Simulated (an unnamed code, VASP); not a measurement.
# RbVBr3 at 2 levels of theory: results, times and hardware

The system is a crystal of composition RbVBr3. A run at the r²SCAN level (10 atoms, 4×4×4 k mesh) finished in 23 min in VASP, with 1 MPI rank on an AMD EPYC (Zen 5).

Starting cell: 5 atoms, space group Pm-3m, edges of 5.278 Å, angles of 90°, 29.41 Å³ per atom. Relaxation of cell and atoms, run with the unnamed code. Further output: populations. Settings: plane waves to 420 eV with PAW; a 2×2×2 k mesh; spin-polarised; PBE. Result: relaxed volume 30.45 Å³/atom, gap 0.31 eV, net moment 3.00 μB.

Another cell: 10 atoms, space group Pm-3m, edges of 7.430 Å, angles of 60°, 29.00 Å³ per atom. Single point with populations, computed with VASP 6.6.1. Settings: plane waves to 550 eV with PAW (Br, Rb_sv, V_sv); a 4×4×4 k mesh; spin-polarised. r²SCAN took 23 min with 1 MPI rank on an AMD EPYC (Zen 5). Result: gap 2.00 eV, pressure 0.7 GPa.

The time of r²SCAN includes a first step with PBE, which took 6.1 min.

Each step of the r²SCAN run was launched with `mpirun -np 1 vasp_std > vasp.out`.

Times are wall-clock times, each measured once on a shared host, where other jobs can slow it. The unnamed code was a development build of December 2026. Gaps are read on the k mesh, which can miss the band edges. Results belong to these settings; their convergence is not shown here.
